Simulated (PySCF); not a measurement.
[The picture that belongs here is missing.]

This is the computed harmonic infrared spectrum of singlet Te(OH)2, Lorentzian lines of 12 cm⁻¹ full width. Level of theory: PBE0/[Te def2-TZVP with ECP28, O def2-TZVP, H def2-TZVP], scalar-relativistic core potentials, density fitting, no spin–orbit coupling, PySCF.

Question: Which bands make it up, and how are they assigned?

Answer: In C2 symmetry, counting bands above 1 % of the strongest: 436 cm⁻¹ (a, bend, 117 km/mol); 440 cm⁻¹ (b, bend, 106 km/mol); 622 cm⁻¹ (b, stretch, 117 km/mol); 644 cm⁻¹ (a, stretch, 52 km/mol); 1008 cm⁻¹ (b, bend, 60 km/mol); 1012 cm⁻¹ (a, bend, 32 km/mol); 3853 cm⁻¹ (b, stretch, 155 km/mol); 3856 cm⁻¹ (a, stretch, 46 km/mol). Bands closer than the line width merge.

Cost: the PySCF run behind this (5 atoms in its input) took 33 s of wall time on 4 threads (processor not recorded).
